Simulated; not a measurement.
# The cost of calculations on CH2FTe

CH2FTe has 5 atoms, and is taken here with a charge of +1 and with spin multiplicity 1. A run at the r²SCAN-D4/def2-SVP level (64 basis functions) took 1.2 s, on 2 threads of an Arm Neoverse V2. Every run below took under ten seconds.

Neighbour distances: C–Te 2.16 Å, C–F 1.32 Å, C–H 1.12 Å. Single points, run with an electronic-structure code. Hardware for each run: 2 threads of an Arm Neoverse V2.
- r²SCAN-D4 (def2-SVP, 64 functions; no search from other starts; core potential): 1.2 s; energy −406.69014 hartree
- HF (STO-3G, 39 functions): 0.38 s; energy −6683.43298 hartree

No cost ratio is given, since the runs differ in settings.

The r²SCAN-D4/def2-SVP run was launched with `dft run input.yaml --threads 2 --pin off --max-ram 4350MiB --events-out events.jsonl --progress --plain --runs-dir runs`.

Times are wall-clock times, each measured once on a host shared with other jobs, which makes it rough. The times of the program are those of a development build of December 2026. Unless noted, its times include a search for a lower state from other starts. The results hold for the settings shown, and need not be converged.
